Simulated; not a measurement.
What r²SCAN and CCSD(T) cost for CH4NTe

CH4NTe (SMILES [NH2+]=C[TeH]) has 7 atoms, and is taken here with a charge of +1 and with spin multiplicity 1. A run at the CCSD(T)/def2-TZVP level (136 basis functions) finished in 28 s, on 2 threads of an Intel Xeon at 2.5 GHz (Skylake/Cascade Lake). Every run below took under a minute.

Neighbour distances include: C–Te 2.03 Å, C–N 1.29 Å, Te–H 1.66 Å, N–H 1.01 Å. Single points, computed with an electronic-structure code. Settings: core potential. Each run used 2 threads of an Intel Xeon at 2.5 GHz (Skylake/Cascade Lake).

Method   Basis                       Energy (hartree)  Correlation energy (hartree)  HOMO–LUMO gap (eV)  Wall time  Notes
PBE0     def2-TZVPD (169 functions)  −362.94652        –                             4.97                5.4 s      also forces
CCSD(T)  def2-TZVP (136 functions)   −362.26184        −0.83606                      –                   28 s       6 frozen orbitals

No cost ratio is given, since the runs differ in settings.

Another geometry was used too. Neighbour distances include: C–Te 2.06 Å, C–N 1.29 Å, Te–H 1.63 Å, N–H 1.02 Å. Single point, computed with an electronic-structure code. Settings: def2-SVP (74 functions); no search from other starts; core potential. r²SCAN-D4 took 2.1 s on 2 threads of an Intel Xeon at 2.5 GHz (Skylake/Cascade Lake). Result: energy −362.97745 hartree.

The CCSD(T)/def2-TZVP run was launched with:
    dft run input.yaml --threads 2 --pin off --max-ram 4350MiB --events-out events.jsonl --progress --plain --runs-dir runs

Times are wall-clock times, each measured once on a shared host, where other jobs can slow it. The program was a development build of December 2026, and later builds may differ in speed. Unless noted, its times include a search for a lower state from other starts. Results belong to these settings; their convergence is not shown here.
